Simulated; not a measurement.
CH3NSi at 6 levels of theory: results, times and hardware

CH3NSi has 6 atoms, and is taken here as neutral and with spin multiplicity 1. A run at the CCSD(T)/def2-TZVPP level (146 basis functions) finished in 4.1 s, on 2 threads of an Intel Xeon 6975P-C (Granite Rapids). Every run below took under ten seconds.

Neighbour distances include: Si–N 1.67 Å, Si–C 1.92 Å, C–N 1.45 Å, N–H 1.01 Å. Single points, run with an electronic-structure code. Settings: def2-TZVPP (146 functions). Hardware for each run: 2 threads of an Intel Xeon 6975P-C (Granite Rapids).

Method     Energy (hartree)  Correlation energy (hartree)  HOMO–LUMO gap (eV)  Wall time  Notes
PBE-D4     −383.88689        –                             –                   0.60 s
r²SCAN-D4  −384.06203        –                             –                   1.1 s
B3LYP-D4   −384.17504        –                             –                   0.85 s
PBE0-D4    −383.91544        –                             5.16                0.80 s
ωB97M-V    −384.09235        –                             –                   2.2 s
CCSD(T)    −383.50473        −0.52426                      –                   4.1 s      7 frozen orbitals

With matching settings and hardware, ωB97M-V took about 1.9 times as long as r²SCAN-D4, and CCSD(T) about 3.5 times. No ratio to r²SCAN-D4 is drawn for B3LYP-D4 or PBE0-D4, because of a very short run.

The CCSD(T) run was launched with:
    dft run in.yaml --threads 2 --pin off --events-out ev --progress --plain --max-ram 4352MiB

Times are wall-clock times, each measured once on a shared host, where other jobs can slow it. The times of the program are those of a development build of December 2026. Unless noted, its times include a search for a lower state from other starts. The results hold for the settings shown, and need not be converged.
